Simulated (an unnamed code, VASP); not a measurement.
# Sr2LuRuO6 at 2 levels of theory: results, times and hardware

The system is a crystal of composition Sr2LuRuO6. A run at the r²SCAN level (10 atoms, 7×7×7 k mesh) took 1.9 min in the unnamed code, on 1 thread of an Intel Xeon Platinum 8488C (Sapphire Rapids), building on an earlier run.

Cell: 10 atoms, space group Fm-3m, edges of 5.749 Å, angles of 60°, 13.44 Å³ per atom. Single point with forces, stress, bands on a path, DOS, Bader charges, populations and fields on a grid, run with the unnamed code. Settings: plane waves to 500 eV with PAW; a 7×7×7 k mesh; no spin polarisation; started from an earlier run. r²SCAN took 1.9 min on 1 thread of an Intel Xeon Platinum 8488C (Sapphire Rapids). Result: no gap, pressure 0.1 GPa, largest force 0.218 eV/Å.

Another cell: 10 atoms, space group Fm-3m, edges of 5.926 Å, angles of 60°, 14.71 Å³ per atom. Single point with forces, stress, populations and fields on a grid, computed with VASP 6.6.1. Settings: plane waves to 600 eV with PAW (Lu, O, Ru_pv, Sr_sv); a 5×5×5 k mesh; spin-polarised; PBE. Result: gap 0.21 eV, pressure −7.3 GPa, largest force 0.251 eV/Å, net moment 2.99 μB.

The r²SCAN run was launched with `dft run input.yaml --threads 1 --pin off --max-ram 2560MiB --backend cpu --events-out ev --progress --plain --runs-dir out`.

Each time is the wall time of a single run on a shared host, where other jobs can slow it. The times of the unnamed code are those of a development build of December 2026. Gaps are read on the k mesh, which can miss the band edges. The results hold for the settings shown, and need not be converged.
